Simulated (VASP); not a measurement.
# The cost of calculations on Al8As7

The system is a supercell of composition Al8As7. A run at the r²SCAN level (15 atoms, 3×3×3 k mesh) needed 9.0 min in VASP, with 1 MPI rank on an Intel Xeon Platinum 8375C (Ice Lake).

Cell: 15 atoms, edges of 8.002 Å, angles of 60°, 24.15 Å³ per atom. Single point with forces and stress, computed with VASP 6.6.1. Settings: plane waves to 520 eV with PAW (Al, As); a 2×2×2 k mesh; no spin polarisation. PBE took 7.4 min with 1 MPI rank on an AMD EPYC 7R13 (Zen 3). Result: no gap, pressure 0.2 GPa, largest force 0.019 eV/Å.

Another structure of this composition: 15 atoms, edges of 8.059 Å, angles of 60°, 24.67 Å³ per atom. Single point with forces, stress and populations, computed with VASP 6.6.1. Settings: plane waves to 440 eV with PAW (Al, As); a 3×3×3 k mesh; spin-polarised. r²SCAN took 9.0 min with 1 MPI rank on an Intel Xeon Platinum 8375C (Ice Lake). Result: no gap, pressure −1.7 GPa, largest force 0.330 eV/Å.

The time of r²SCAN includes a first step with PBE, which took 2.1 min.

Each step of the r²SCAN run was launched with `mpirun -np 1 vasp_std > vasp.out`.

Each time is the wall time of a single run on a shared host, where other jobs can slow it. The 2×2×2 mesh is coarse, and a denser one would cost more. Results belong to these settings; their convergence is not shown here.
